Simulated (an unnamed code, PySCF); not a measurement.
# How long does CCSD(T) take for C3H6Li?

C3H6Li (SMILES [Li][CH2][CH+]C) has 10 atoms, and is taken here with a charge of +1 and with spin multiplicity 1. A run at the CCSD(T)/def2-TZVP level (143 basis functions) finished in 27 s in the unnamed code, on 1 thread of an Arm Neoverse V1.

Neighbour distances: C–C 1.35 to 1.49 Å, Li–C 2.20 Å, C–H 1.10 Å. Single points, computed with the unnamed code. Each one ran with 1 thread of an Arm Neoverse V1.

| Method | Basis | Energy (hartree) | Correlation energy (hartree) | HOMO–LUMO gap (eV) | Wall time | Notes |
| --- | --- | --- | --- | --- | --- | --- |
| PBE0 | def2-TZVPD (182 functions) | −125.09991 | – | 7.32 | 6.3 s | also forces |
| CCSD(T) | def2-TZVP (143 functions) | −124.97472 | −0.58451 | – | 27 s | 3 frozen orbitals |

No cost ratio is given, since the runs differ in settings.

Another geometry was used too. Neighbour distances: C–C 1.35 to 1.49 Å, Li–C 2.21 Å, C–H 1.10 Å. Single points, run with PySCF 2.14.0 (with in-house routines). Settings: def2-TZVP (143 functions); density fitting. Each run used 1 thread of an Arm Neoverse V2.

| Method | Energy (hartree) | HOMO–LUMO gap (eV) |
| --- | --- | --- |
| BP86-D3(BJ) | −125.26954 | 5.29 |
| HF | −124.39043 | 11.47 |
| PBE0-D3(BJ) | −125.10460 | 7.33 |

The CCSD(T)/def2-TZVP run was launched with `dft run input.yaml --threads 1 --pin off --max-ram 2610MiB --events-out events.jsonl --progress --plain --runs-dir runs`.

Times are wall-clock times, each measured once on a host shared with other jobs, which makes it rough. The times of the unnamed code are those of a development build of December 2026. Unless noted, its times include a search for a lower state from other starts. The results hold for the settings shown, and need not be converged.
